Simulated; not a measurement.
# The cost of calculations on InSnSi2H3

InSnSi2H3 has 7 atoms, and is taken here with a charge of +1 and with spin multiplicity 2. A run at the r²SCAN-D4/def2-SVP level (103 basis functions) finished in 4.5 s, on 2 threads of an Intel Xeon Platinum 8259CL (Cascade Lake). Every run below took under a minute.

Neighbour distances: Sn–Si 2.61 Å, Si–Si 2.33 Å, Si–H 1.52 Å. No bond of normal length joins In, SnSi2H2 and H, which come within 2.36 Å. Single points, run with an electronic-structure code. Settings: unrestricted. Each run used 2 threads of an Intel Xeon Platinum 8259CL (Cascade Lake).
- r²SCAN-D4 (def2-SVP, 103 functions; no search from other starts; core potential): 4.5 s; energy −984.82878 hartree
- HF (STO-3G, 75 functions): 34 s; energy −12218.77130 hartree

No ratio is drawn from the two times, since the runs differ in settings. ⟨S²⟩ of the unrestricted determinant reaches 0.98, against 0.75 for a pure spin state.

The r²SCAN-D4/def2-SVP run was launched with `dft run input.yaml --threads 2 --pin off --max-ram 4350MiB --events-out events.jsonl --progress --plain --runs-dir runs`.

Each time is the wall time of a single run on a host shared with other jobs, which makes it rough. The times of the program are those of a development build of December 2026. Unless noted, its times include a search for a lower state from other starts. Results belong to these settings; their convergence is not shown here.
